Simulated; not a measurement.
How long does PBE0 take for CH8Si2?

CH8Si2 has 11 atoms, and is taken here as neutral and with spin multiplicity 3, which need not be its ground state. A run at the PBE0-D4/def2-TZVP level (153 basis functions) took 11 s, on 4 threads of an Intel Xeon at 2.5 GHz. Every run below took under a minute.

Neighbour distances: Si–Si 2.35 Å, Si–C 1.89 Å, Si–H 1.50 Å, C–H 1.10 Å. Single points, run with an electronic-structure code. Settings: def2-TZVP (153 functions); unrestricted; no search from other starts. Each one ran with 4 threads of an Intel Xeon at 2.5 GHz.

Method     Energy (hartree)  Wall time  Notes
PBE-D4     −621.35210        3.7 s      started from an earlier run
r²SCAN-D4  −621.63223        7.0 s      started from an earlier run
PBE0-D4    −621.41599        11 s

No ratio to PBE-D4 is drawn for r²SCAN-D4 or PBE0-D4, because of different settings or a start from an earlier run.

The PBE0-D4 run was launched with:
    dft run in.yaml --threads 4 --pin off --events-out ev --progress --plain --max-ram 3916MiB

Times are wall-clock times, each measured once on a host shared with other jobs, which makes it rough. The times of the program are those of a development build of December 2026. Results belong to these settings; their convergence is not shown here.
